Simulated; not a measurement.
# What PBE and RPA@PBE cost for NiAl2

NiAl2 has 3 atoms, and is taken here with a charge of −1 and with spin multiplicity 2. A run at the RPA@PBE/def2-TZVPD level (134 basis functions) took 3.9 s, on 4 threads of an Arm Neoverse V2, building on an earlier run.

Neighbour distances: Ni–Al 2.23 Å, Al–Al 2.55 Å. Single points, run with an electronic-structure code. Settings: unrestricted; no search from other starts. Each one ran with 4 threads of an Arm Neoverse V2.

| Method | Basis | Energy (hartree) | Correlation energy (hartree) | Wall time | Notes |
| --- | --- | --- | --- | --- | --- |
| PBE-D4 | def2-TZVPD (134 functions) | −1992.76005 | – | 2.9 s | started from an earlier run |
| revPBE-D4 | def2-TZVPD (134 functions) | −1993.06499 | – | 3.0 s | started from an earlier run |
| r²SCAN-D4 | def2-TZVPD (134 functions) | −1993.16700 | – | 16 s | started from an earlier run |
| HF | 6-31G (53 functions) | −1990.31913 | – | 1.2 s |  |
| BHLYP-D4 | def2-TZVPD (134 functions) | −1993.12562 | – | 13 s | started from an earlier run |
| CAM-B3LYP-D4 | def2-TZVPD (134 functions) | −1993.29257 | – | 13 s | started from an earlier run |
| r²SCANh-D4 | def2-TZVPD (134 functions) | −1993.12439 | – | 20 s | started from an earlier run |
| PBE-QIDH | def2-TZVPD (134 functions) | −1992.35712 | – | 44 s | 15 frozen orbitals; started from an earlier run |
| MP2 | def2-TZVPD (134 functions) | −1991.40119 | −0.79552 | 10 s | 15 frozen orbitals; started from an earlier run |
| RPA@PBE | def2-TZVPD (134 functions) | −1991.66439 | −1.26229 | 3.9 s | 15 frozen orbitals; started from an earlier run |

No ratio to PBE-D4/def2-TZVPD is drawn for the higher levels, because of a start from an earlier run. The highest filled level lies above zero in at least one run, where the extra charge is then held only by the finite basis. ⟨S²⟩ of the unrestricted determinant reaches 2.25, against 0.75 for a pure spin state.

The RPA@PBE/def2-TZVPD run was launched with `dft run in.yaml --threads 4 --pin off --events-out ev --progress --plain --max-ram 3916MiB`.

Times are wall-clock times, each measured once on a host shared with other jobs, which makes it rough. The program was a development build of December 2026, and later builds may differ in speed. The results hold for the settings shown, and need not be converged.
